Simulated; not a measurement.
# TiCo at 3 levels of theory: results, times and hardware

The system is a crystal of composition TiCo. A run at the HSE06 level (2 atoms, 6×6×6 k mesh) finished in 2.7 min, on 1 thread of an Arm Neoverse V1.

Cell: 2 atoms, space group R-3m, edges of 4.071 Å, angles of 40.8°, 13.01 Å³ per atom. Single points with forces and stress, run with an electronic-structure code.

| Method | Basis | k mesh | Gap (eV) | Pressure (GPa) | Net moment (μB) | Wall time | Hardware | Notes |
| --- | --- | --- | --- | --- | --- | --- | --- | --- |
| PBEsol | PAW, 420 eV | 18×18×18 | none | 0.0 | 0.00 | 3.0 min | 1 thread, AMD EPYC (Zen 3) | spin-polarised; also populations and fields on a grid |
| r²SCAN | PAW, 500 eV | 18×18×18 | none | 3.5 | – | 40 s | 1 thread, Arm Neoverse V1 | no spin polarisation |
| HSE06 | PAW, 420 eV | 6×6×6 | none | 14.3 | 0.99 | 2.7 min | 1 thread, Arm Neoverse V1 | spin-polarised; also populations |

No ratio to PBEsol is drawn for r²SCAN or HSE06, since the runs differ in hardware and settings.

Starting cell: 2 atoms, space group R-3m, edges of 4.727 Å, angles of 33.6°, 14.37 Å³ per atom. Relaxations of cell and atoms, computed with an electronic-structure code. Further output: populations. Settings: spin-polarised.

| Method | Basis | k mesh | Relaxed volume (Å³/atom) | Gap (eV) | Net moment (μB) | Wall time | Hardware | Notes |
| --- | --- | --- | --- | --- | --- | --- | --- | --- |
| PBEsol | PAW, 420 eV | 12×12×12 | 13.01 | none | 0.00 | 4.9 min | 1 thread, AMD EPYC (Zen 3) |  |
| r²SCAN | PAW, 500 eV | 18×18×18 | 13.60 | none | 0.78 | 10 min | 1 thread, Intel Xeon 6975P-C (Granite Rapids) | also fields on a grid |

No cost ratio is given, since the runs differ in hardware and settings.

The HSE06 run was launched with `dft run input.yaml --threads 1 --pin off --max-ram 2560MiB --backend cpu --events-out ev --progress --plain --runs-dir out`.

Each time is the wall time of a single run on a host shared with other jobs, which makes it rough. The program was a development build of December 2026, and later builds may differ in speed. With spin, its times can include a search for a lower state. Some runs may not have reached the lowest state. Results belong to these settings; their convergence is not shown here.
